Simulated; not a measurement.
Timings for NaCoO2: PBE, HSE06 and more

The system is a crystal of composition NaCoO2. A run at the HSE06 level (4 atoms, 8×8×8 k mesh) finished in 4.8 min, on 4 threads of an Arm Neoverse N1. Every run below took under five minutes.

Cell: 4 atoms, space group R-3m, edges of 5.422 Å, angles of 30.8°, 9.28 Å³ per atom. Single points with forces and stress, run with an electronic-structure code. Settings: no spin polarisation.

Method  Basis        k mesh    Gap (eV)  Pressure (GPa)  Largest force (eV/Å)  Wall time  Hardware                                        Notes
PBE     PAW, 420 eV  10×10×10  1.03      6.4             0.045                 3.7 s      4 threads, Arm Neoverse N1                      also bands on a path
r²SCAN  PAW, 500 eV  8×8×8     1.80      0.0             0.000                 2.1 s      2 threads, Intel Xeon 6975P-C (Granite Rapids)
HSE06   PAW, 420 eV  8×8×8     4.11      −1.4            0.191                 4.8 min    4 threads, Arm Neoverse N1                      also bands on a path
PBE0    PAW, 420 eV  8×8×8     4.90      −1.5            0.193                 4.8 min    4 threads, Arm Neoverse N1                      also bands on a path

No ratio to PBE is drawn for r²SCAN, HSE06 or PBE0, since the runs differ in hardware or settings.

The starting cell is the same as above. Relaxation of cell and atoms, computed with an electronic-structure code. Further output: fields on a grid. Settings: plane waves to 420 eV with PAW; a 6×6×6 k mesh; no spin polarisation. HSE06 took 3.2 min on 4 threads of an Arm Neoverse N1. Result: relaxed volume 9.25 Å³/atom, gap 4.29 eV.

Starting cell: 4 atoms, space group R-3m, edges of 5.466 Å, angles of 31.1°, 9.64 Å³ per atom. Relaxations of cell and atoms, computed with an electronic-structure code. Settings: a 10×10×10 k mesh; no spin polarisation. Each one ran with 2 threads of an Arm Neoverse V1.

Method  Basis        Relaxed volume (Å³/atom)  Gap (eV)  Wall time
PBEsol  PAW, 420 eV  9.26                      0.89      20 s
r²SCAN  PAW, 500 eV  9.28                      1.82      28 s

No cost ratio is given, since the runs differ in settings.

The HSE06 (single point) run was launched with:
    dft run input.yaml --threads 4 --pin off --max-ram 7372MiB --backend cpu --events-out ev --progress --plain --runs-dir out

Times are wall-clock times, each measured once on a host shared with other jobs, which makes it rough. The program was a development build of December 2026, and later builds may differ in speed. Gaps are read on the k mesh, which can miss the band edges. The results hold for the settings shown, and need not be converged.
